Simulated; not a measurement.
# SnSiH7S at 2 levels of theory: results, times and hardware

SnSiH7S has 10 atoms, and is taken here with a charge of +1 and with spin multiplicity 1. A run at the r²SCAN-D4/def2-SVP level (97 basis functions) needed 1.8 s, on 2 threads of an Arm Neoverse V1. Every run below took under ten seconds.

Neighbour distances: Sn–S 2.86 Å, Sn–H 1.96 Å, S–H 1.33 Å, Si–H 1.46 to 1.51 Å. No bond of normal length joins SnH3S and SiH4, which come within 3.03 Å. Single points, computed with an electronic-structure code. Each run used 2 threads of an Arm Neoverse V1.

| Method | Basis | Energy (hartree) | Wall time | Notes |
| --- | --- | --- | --- | --- |
| r²SCAN-D4 | def2-SVP (97 functions) | −905.68349 | 1.8 s | no search from other starts; core potential |
| HF | STO-3G (52 functions) | −6645.88904 | 0.40 s |  |

No ratio is drawn from the two times, since the runs differ in settings.

The r²SCAN-D4/def2-SVP run was launched with `dft run input.yaml --threads 2 --pin off --max-ram 4350MiB --events-out events.jsonl --progress --plain --runs-dir runs`.

Times are wall-clock times, each measured once on a host shared with other jobs, which makes it rough. The program was a development build of December 2026, and later builds may differ in speed. Unless noted, its times include a search for a lower state from other starts. The results hold for the settings shown, and need not be converged.
